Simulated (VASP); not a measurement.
# The cost of calculations on Tl3Ge

The system is a crystal of composition Tl3Ge. A run at the r²SCAN level (4 atoms, 5×5×5 k mesh) took 63 s in VASP, with 1 MPI rank on an Intel Xeon Platinum 8559C (Emerald Rapids). Every run below took under five minutes.

Cell: 4 atoms, space group Pm-3m, edges of 4.819 Å, angles of 90°, 27.97 Å³ per atom. Single points, run with VASP 6.6.1. Settings: plane waves to 520 eV with PAW (Ge_d, Tl_d); a 5×5×5 k mesh; no spin polarisation. Hardware for each run: 1 MPI rank on an Intel Xeon Platinum 8488C (Sapphire Rapids).
- LDA: 25 s; no gap, pressure −4.2 GPa
- PBE (also fields on a grid): 30 s; no gap, pressure 0.3 GPa

No cost ratio is given, since the runs differ in settings.

Another cell: 4 atoms, space group Pm-3m, edges of 4.786 Å, angles of 90°, 27.41 Å³ per atom. Single point with fields on a grid, computed with VASP 6.6.1. Settings: plane waves to 520 eV with PAW (Ge_d, Tl_d); a 5×5×5 k mesh; no spin polarisation. r²SCAN took 63 s with 1 MPI rank on an Intel Xeon Platinum 8559C (Emerald Rapids). Result: no gap, pressure −0.1 GPa.

The time of r²SCAN includes a first step with PBE, which took 14 s.

Each step of the r²SCAN run was launched with `mpirun -np 1 vasp_std > vasp.out`.

Times are wall-clock times, each measured once on a host shared with other jobs, which makes it rough. The results hold for the settings shown, and need not be converged.
